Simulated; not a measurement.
The cost of calculations on C2H4Si

C2H4Si has 7 atoms, and is taken here as neutral and with spin multiplicity 1. A run at the CCSD(T)/def2-TZVPP level (160 basis functions) took 18 s, on 2 threads of an Arm Neoverse V1. Every run below took under a minute.

Neighbour distances: Si–C 1.63 to 1.87 Å, C–H 1.08 to 1.09 Å. Single points, run with an electronic-structure code. Settings: def2-TZVPP (160 functions). Each run used 2 threads of an Arm Neoverse V1.

Method     Energy (hartree)  Correlation energy (hartree)  HOMO–LUMO gap (eV)  Wall time  Notes
PBE-D4     −367.76171        –                             –                   1.4 s
r²SCAN-D4  −367.93547        –                             –                   3.1 s
B3LYP-D4   −368.04398        –                             –                   1.9 s
PBE0-D4    −367.78886        –                             3.92                1.9 s
ωB97M-V    −367.94358        –                             –                   6.5 s
CCSD(T)    −367.39466        −0.51634                      –                   18 s       7 frozen orbitals

At the same numerical settings on the same kind of machine, r²SCAN-D4 took about 2.1 times as long as PBE-D4, ωB97M-V about 4.5 times and CCSD(T) about 12 times.

The CCSD(T) run was launched with:
    dft run in.yaml --threads 2 --pin off --events-out ev --progress --plain --max-ram 4352MiB

Times are wall-clock times, each measured once on a host shared with other jobs, which makes it rough. The times of the program are those of a development build of December 2026. Unless noted, its times include a search for a lower state from other starts. The results hold for the settings shown, and need not be converged.
